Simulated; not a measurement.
# Timings for Li65O31: PBEsol and HSE06

The system is a supercell of composition Li65O31 with a charge of −2 per cell. A run at the HSE06 level (96 atoms, 1×1×1 shifted k mesh) finished in 36 s, on one NVIDIA GB300 GPU and 8 threads of an Arm Neoverse V2.

Cell: 96 atoms, edges of 9.160 Å, angles of 90°, 8.01 Å³ per atom. Single point with forces, populations and analysis of states, run with an electronic-structure code. Settings: plane waves to 420 eV with PAW; a 1×1×1 shifted k mesh; spin-polarised; symmetry off. HSE06 took 36 s on one NVIDIA GB300 GPU and 8 threads of an Arm Neoverse V2. Result: gap 1.66 eV, largest force 0.132 eV/Å, net moment 3.00 μB.

Starting cell: 96 atoms, edges of 9.160 Å, angles of 90°, 8.01 Å³ per atom. Its atoms' positions may differ from those above. Relaxation of the atoms, run with an electronic-structure code. Further output: populations. Settings: plane waves to 420 eV with PAW; a 1×1×1 shifted k mesh; spin-polarised; symmetry off. PBEsol took 8.0 s on one NVIDIA GB300 GPU and 8 threads of an Arm Neoverse V2. Result: gap 0.84 eV, net moment 3.00 μB.

The HSE06 run was launched with `dft run in.yaml --threads 8 --pin off --max-ram 118750MiB --runs-dir r --events-out ev --progress --plain --backend cuda --devices 0,`.

Times are wall-clock times, each measured once on a host shared with other jobs, which makes it rough. Other jobs may have used the GPU too. The times of the program are those of a development build of December 2026. With spin, its times can include a search for a lower state. Gaps lie between the cell's highest filled and lowest empty level on the k mesh. Results belong to these settings; their convergence is not shown here.
